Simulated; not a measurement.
# The cost of calculations on PbSbO2I

The system is a crystal of composition PbSbO2I. A run at the HSE06 level (5 atoms, 6×6×6 k mesh) finished in 6.8 min, on 4 threads of an Intel Xeon Platinum 8488C (Sapphire Rapids). Every run below took under ten minutes.

Cell: 5 atoms, space group I4mm, edges of 7.404 Å, angles of 149.3°, 149.3° and 44°, 21.14 Å³ per atom. Single points with forces and stress, computed with an electronic-structure code. Settings: no spin polarisation.

| Method | Basis | k mesh | Gap (eV) | Pressure (GPa) | Largest force (eV/Å) | Wall time | Hardware | Notes |
| --- | --- | --- | --- | --- | --- | --- | --- | --- |
| PBE | PAW, 420 eV | 6×6×6 | 1.49 | 3.5 | 0.440 | 5.7 s | 4 threads, Arm Neoverse V1 | also fields on a grid |
| r²SCAN | PAW, 500 eV | 10×10×10 | 1.75 | 1.2 | 0.013 | 20 s | 4 threads, Intel Xeon Platinum 8488C (Sapphire Rapids) | also bands on a path |
| HSE06 | PAW, 420 eV | 6×6×6 | 2.20 | 0.4 | 0.154 | 6.8 min | 4 threads, Intel Xeon Platinum 8488C (Sapphire Rapids) | also bands on a path and fields on a grid |
| PBE0 | PAW, 420 eV | 6×6×6 | 2.86 | 0.4 | 0.155 | 6.0 min | 4 threads, Intel Xeon Platinum 8488C (Sapphire Rapids) | also bands on a path |
| dielectric-dependent PBE hybrid | PAW, 420 eV | 6×6×6 | 2.17 | 1.9 | 0.133 | 6.1 min | 4 threads, Intel Xeon Platinum 8488C (Sapphire Rapids) | also bands on a path and fields on a grid |

No ratio to PBE is drawn for the higher levels, since the runs differ in hardware and settings. From PBE to HSE06 the gap goes from 1.49 to 2.20 eV.

Starting cell: 5 atoms, space group I4mm, edges of 7.340 Å, angles of 148.8°, 148.8° and 44.7°, 21.19 Å³ per atom. Relaxations of cell and atoms, computed with an electronic-structure code. Settings: an 8×8×8 k mesh; no spin polarisation. Each one ran with 4 threads of an Intel Xeon Platinum 8488C (Sapphire Rapids).

| Method | Basis | Relaxed volume (Å³/atom) | Gap (eV) | Wall time |
| --- | --- | --- | --- | --- |
| PBE-D4 | PAW, 420 eV | 21.18 | 1.51 | 17 s |
| r²SCAN+rVV10 | PAW, 500 eV | 21.14 | 1.73 | 90 s |

No cost ratio is given, since the runs differ in settings.

The HSE06 run was launched with `dft run input.yaml --threads 4 --pin off --max-ram 5529MiB --backend cpu --events-out ev --progress --plain --runs-dir out`.

Each time is the wall time of a single run on a host shared with other jobs, which makes it rough. The program was a development build of December 2026, and later builds may differ in speed. Gaps are read on the k mesh, which can miss the band edges. Results belong to these settings; their convergence is not shown here.
